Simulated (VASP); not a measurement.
GeSb2Te4 at 3 levels of theory: results, times and hardware

The system is a crystal of composition GeSb2Te4. A run at the r²SCAN level (14 atoms, 4×4×4 k mesh) finished in 4.3 min in VASP, with 4 MPI ranks on an Intel Xeon 6975P-C (Granite Rapids). Every run below took under ten minutes.

Cell: 14 atoms, space group Fd-3m, edges of 8.985 Å, angles of 60°, 36.64 Å³ per atom. Single points with forces and stress, computed with VASP 6.6.1. Settings: plane waves to 520 eV with PAW (Ge_d, Sb, Te); no spin polarisation.

Method  k mesh  Gap (eV)  Pressure (GPa)  Largest force (eV/Å)  Wall time  Hardware
PBE     3×3×3   0.52      0.0             0.008                 1.7 min    1 MPI rank, Intel Xeon Platinum 8259CL (Cascade Lake)
PBEsol  4×4×4   0.52      −1.9            0.070                 5.8 min    2 MPI ranks, Intel Xeon Platinum 8488C (Sapphire Rapids)
r²SCAN  4×4×4   0.72      −0.7            0.014                 4.3 min    4 MPI ranks, Intel Xeon 6975P-C (Granite Rapids)

No ratio to PBE is drawn for r²SCAN, since the runs differ in hardware and settings. The gap is 0.20 eV wider with r²SCAN than with PBEsol.

The r²SCAN run was launched with:
    mpirun -np 4 vasp_std > vasp.out

Times are wall-clock times, each measured once on a shared host, where other jobs can slow it. Gaps are read on the k mesh, which can miss the band edges. Results belong to these settings; their convergence is not shown here.
